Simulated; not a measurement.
# What PBE and CCSD(T) cost for C2H6ClFOSSi

C2H6ClFOSSi (SMILES CO[Si](F)(Cl)SC) has 13 atoms, and is taken here as neutral and with spin multiplicity 1. A run at the CCSD(T)/def2-TZVPP level (334 basis functions) took 18 s, on one NVIDIA H100 GPU and 2 threads of an AMD EPYC 7R13 (Zen 3). Every run below took under a minute.

Neighbour distances include: Si–Cl 2.04 Å, Si–S 2.09 Å, Si–F 1.59 Å, Si–O 1.62 Å. Single points, run with an electronic-structure code. Each one ran with one NVIDIA H100 GPU and 2 threads of an AMD EPYC 7R13 (Zen 3).

| Method | Basis | Energy (hartree) | Correlation energy (hartree) | HOMO–LUMO gap (eV) | Dipole (D) | Wall time | Notes |
| --- | --- | --- | --- | --- | --- | --- | --- |
| PBE-D4 | def2-TZVPP (334 functions) | −1402.33609 | – | 5.32 | 2.42 | 4.8 s | also forces |
| r²SCAN-D4 | def2-TZVPP (334 functions) | −1402.91727 | – | 5.91 | 2.53 | 8.0 s | also forces |
| PBE0-D4 | def2-TZVPP (334 functions) | −1402.44688 | – | 7.54 | – | 3.9 s |  |
| ωB97M-V | def2-TZVPP (334 functions) | −1402.97272 | – | 11.61 | 2.45 | 13 s | also forces |
| ωB97X-V | def2-TZVPP (334 functions) | −1402.86636 | – | 12.05 | – | 13 s |  |
| B2PLYP | def2-TZVPP (334 functions) | −1402.57013 | – | – | – | 7.0 s | 19 frozen orbitals |
| MP2 | def2-QZVPP (618 functions) | −1401.31116 | −1.42045 | – | – | 8.0 s | 19 frozen orbitals |
| CCSD(T) | def2-TZVPP (334 functions) | −1401.26496 | −1.41985 | – | – | 18 s | 19 frozen orbitals |

No ratio to PBE-D4/def2-TZVPP is drawn for the higher levels, because of different settings or a GPU on a shared host.

The CCSD(T)/def2-TZVPP run was launched with `dft run in.yaml --threads 2 --pin off --events-out ev --progress --plain --max-ram 32768MiB --backend cuda --devices 0, --max-vram 18GiB`.

Times are wall-clock times, each measured once on a shared host, where other jobs can slow it. Other jobs may have used the GPU too. The times of the program are those of a development build of December 2026. Unless noted, its times include a search for a lower state from other starts. The results hold for the settings shown, and need not be converged.
